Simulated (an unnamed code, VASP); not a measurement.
# YV3 at 2 levels of theory: results, times and hardware

The system is a crystal of composition YV3. A run at the r²SCAN level (4 atoms, 4×4×4 k mesh) took 22 s in the unnamed code, on 1 thread of a virtual AMD Turin (Zen 5).

Starting cell: 4 atoms, space group Pm-3m, edges of 3.999 Å, angles of 90°, 15.98 Å³ per atom. Relaxation of cell and atoms, computed with VASP 6.6.1. Further output: populations. Settings: plane waves to 500 eV with PAW (V_sv, Y_sv); a 4×4×4 k mesh; spin-polarised; PBE. Result: relaxed volume 17.42 Å³/atom, no gap, net moment 0.94 μB.

Another cell: 4 atoms, space group Pm-3m, edges of 4.783 Å, angles of 90°, 27.36 Å³ per atom. Single point with forces, stress and populations, run with the unnamed code. Settings: plane waves to 500 eV with PAW; a 4×4×4 k mesh; spin-polarised. r²SCAN took 22 s on 1 thread of a virtual AMD Turin (Zen 5). Result: no gap, pressure −9.6 GPa, net moment 12.03 μB.

The r²SCAN run was launched with `dft run input.yaml --threads 1 --pin off --max-ram 2560MiB --backend cpu --events-out ev --progress --plain --runs-dir out`.

Each time is the wall time of a single run on a host shared with other jobs, which makes it rough. The times of the unnamed code are those of a development build of December 2026. Some runs may not have reached the lowest state. The results hold for the settings shown, and need not be converged.
